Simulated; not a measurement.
# Pt2Cl: results and run times by method

The system is a crystal of composition Pt2Cl. A run at the r²SCAN level (3 atoms, 12×12×6 k mesh) needed 21 s, on 1 thread of an Intel Xeon at 2.7 GHz. Every run below took under a minute.

Cell: 3 atoms, space group P3m1, edges of 2.802, 2.802 and 8.025 Å, angles of 90°, 90° and 120°, 18.19 Å³ per atom. Single points with forces and stress, run with an electronic-structure code. Settings: a 12×12×6 k mesh; no spin polarisation. Each one ran with 1 thread of an Intel Xeon at 2.7 GHz.

| Method | Basis | Gap (eV) | Pressure (GPa) | Largest force (eV/Å) | Wall time | Notes |
| --- | --- | --- | --- | --- | --- | --- |
| PBE | PAW, 420 eV | none | 0.0 | 0.001 | 51 s | also bands on a path, DOS, Bader charges, populations and fields on a grid |
| r²SCAN | PAW, 500 eV | none | −3.2 | 0.135 | 21 s |  |

No ratio is drawn from the two times, since the runs differ in settings.

The r²SCAN run was launched with `dft run input.yaml --threads 1 --pin off --max-ram 2560MiB --backend cpu --events-out ev --progress --plain --runs-dir out`.

Each time is the wall time of a single run on a shared host, where other jobs can slow it. The times of the program are those of a development build of December 2026. The results hold for the settings shown, and need not be converged.
